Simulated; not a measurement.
# What PBEsol and HSE06 cost for Zr3SnO8

The system is a crystal of composition Zr3SnO8. A run at the HSE06 level (12 atoms, 4×4×4 k mesh) needed 50 s, on 8 threads of an Arm Neoverse V1.

Cell: 12 atoms, space group P-43m, edges of 5.109 Å, angles of 90°, 11.11 Å³ per atom. Single points with forces and stress, run with an electronic-structure code. Settings: no spin polarisation.
- PBEsol (plane waves to 420 eV with PAW (an earlier set); 4×4×4 mesh): 5.7 s on 3 threads of an Intel Xeon at 2.3 GHz; gap 4.01 eV, pressure 0.0 GPa, largest force 0.000 eV/Å
- r²SCAN (plane waves to 500 eV with PAW (an earlier set); 6×6×6 mesh): 7.8 s on 8 threads of an Intel Xeon Platinum 8124M (Skylake/Cascade Lake); gap 4.69 eV, pressure 2.4 GPa, largest force 0.294 eV/Å
- HSE06 (plane waves to 420 eV with PAW (an earlier set); 4×4×4 mesh): 50 s on 8 threads of an Arm Neoverse V1; gap 5.77 eV, pressure −0.2 GPa, largest force 0.345 eV/Å

No ratio to PBEsol is drawn for r²SCAN or HSE06, since the runs differ in hardware and settings. From PBEsol to HSE06 the gap goes from 4.01 to 5.77 eV.

Starting cell: 12 atoms, space group P-42m, edges of 5.062, 5.062 and 5.203 Å, angles of 90°, 11.11 Å³ per atom. Relaxations of cell and atoms, computed with an electronic-structure code. Settings: no spin polarisation.
- PBEsol (plane waves to 420 eV with PAW (an earlier set); 6×6×6 mesh): 57 s on 8 threads of an Intel Xeon Platinum 8259CL (Cascade Lake); relaxed volume 11.11 Å³/atom, gap 4.01 eV
- r²SCAN (plane waves to 500 eV with PAW (an earlier set); 4×4×4 mesh): 15 s on 8 threads of an Intel Xeon Gold 6455B (Sapphire Rapids); relaxed volume 11.23 Å³/atom, gap 4.63 eV

No cost ratio is given, since the runs differ in hardware and settings.

The HSE06 run was launched with `dft run input.yaml --threads 8 --pin off --max-ram 22528MiB --backend cpu --events-out ev --progress --plain --runs-dir out`.

Each time is the wall time of a single run on a host shared with other jobs, which makes it rough. The times of the program are those of a development build of December 2026. Gaps are read on the k mesh, which can miss the band edges. Results belong to these settings; their convergence is not shown here.
